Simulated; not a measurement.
# The cost of calculations on H4S

H4S (SMILES S.[H][H]) has 5 atoms, and is taken here as neutral and with spin multiplicity 1. A run at the CCSD(T)/def2-TZVPPD level (119 basis functions) took 2.3 s, on 2 threads of an Arm Neoverse V1. Every run below took under ten seconds.

Neighbour distances: S–H 1.34 Å, H–H 0.75 Å. No bond of normal length joins H2S and H2, which come within 3.16 Å. Single points, computed with an electronic-structure code. Each run used 2 threads of an Arm Neoverse V1.

| Method | Basis | Energy (hartree) | Correlation energy (hartree) | HOMO–LUMO gap (eV) | Wall time | Notes |
| --- | --- | --- | --- | --- | --- | --- |
| PBE-D4 | def2-TZVPPD (119 functions) | −400.39710 | – | – | 0.55 s |  |
| revPBE-D4 | def2-TZVPPD (119 functions) | −400.51494 | – | – | 0.60 s |  |
| B97M-V | def2-TZVPPD (119 functions) | −400.47635 | – | – | 2.6 s |  |
| r²SCAN-D4 | def2-TZVPPD (119 functions) | −400.54687 | – | – | 1.2 s |  |
| B3LYP-D4 | def2-TZVPPD (119 functions) | −400.60959 | – | – | 0.80 s |  |
| HSE06-D4 | def2-TZVPPD (119 functions) | −400.42511 | – | – | 0.80 s |  |
| PBE0-D4 | def2-TZVPPD (119 functions) | −400.43340 | – | 7.63 | 0.70 s |  |
| B2PLYP | def2-TZVPPD (119 functions) | −400.44641 | – | – | 1.1 s | 5 frozen orbitals |
| MP2 | def2-QZVPPD (211 functions) | −400.09425 | −0.24169 | – | 2.1 s | 5 frozen orbitals |
| CCSD(T) | def2-TZVPPD (119 functions) | −400.10639 | −0.26538 | – | 2.3 s | 5 frozen orbitals |

At the same numerical settings on the same kind of machine, B2PLYP/def2-TZVPPD took about 0.45 times as long as B97M-V/def2-TZVPPD, and CCSD(T)/def2-TZVPPD about 0.88 times. A ratio under one can come from fewer iterations or a quieter host. No ratio to B97M-V/def2-TZVPPD is drawn for the other higher levels, because of different settings or a very short run.

The CCSD(T)/def2-TZVPPD run was launched with `dft run in.yaml --threads 2 --pin off --events-out ev --progress --plain --max-ram 5222MiB`.

Times are wall-clock times, each measured once on a host shared with other jobs, which makes it rough. The program was a development build of December 2026, and later builds may differ in speed. Unless noted, its times include a search for a lower state from other starts. The results hold for the settings shown, and need not be converged.
